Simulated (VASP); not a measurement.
# PdAu3: results and run times by method

The system is a crystal of composition PdAu3. A relaxation of cell and atoms at the r²SCAN level (4 atoms, 5×5×5 k mesh) needed 2.5 min in VASP, with 1 MPI rank on an Intel Xeon 6975P-C (Granite Rapids).

Starting cell: 4 atoms, space group Pm-3m, edges of 4.071 Å, angles of 90°, 16.87 Å³ per atom. Relaxations of cell and atoms, run with VASP 6.6.1. Settings: no spin polarisation.

| Method | Basis | k mesh | Relaxed volume (Å³/atom) | Gap (eV) | Wall time | Hardware |
| --- | --- | --- | --- | --- | --- | --- |
| LDA | PAW (Au, Pd), 500 eV | 6×6×6 | 15.96 | none | 46 s | 1 MPI rank, AMD EPYC (Zen 5) |
| PBEsol | PAW (Au, Pd), 500 eV | 6×6×6 | 16.31 | none | 78 s | 1 MPI rank, Intel Xeon Platinum 8259CL (Cascade Lake) |
| r²SCAN | PAW (Au, Pd), 550 eV | 5×5×5 | 16.82 | none | 2.5 min | 1 MPI rank, Intel Xeon 6975P-C (Granite Rapids) |

No ratio to LDA is drawn for r²SCAN, since the runs differ in hardware and settings. The time of r²SCAN includes a first relaxation with PBE, which took 33 s.

Each step of the r²SCAN run was launched with `mpirun -np 1 vasp_std > vasp.out`.

Times are wall-clock times, each measured once on a host shared with other jobs, which makes it rough. Results belong to these settings; their convergence is not shown here.
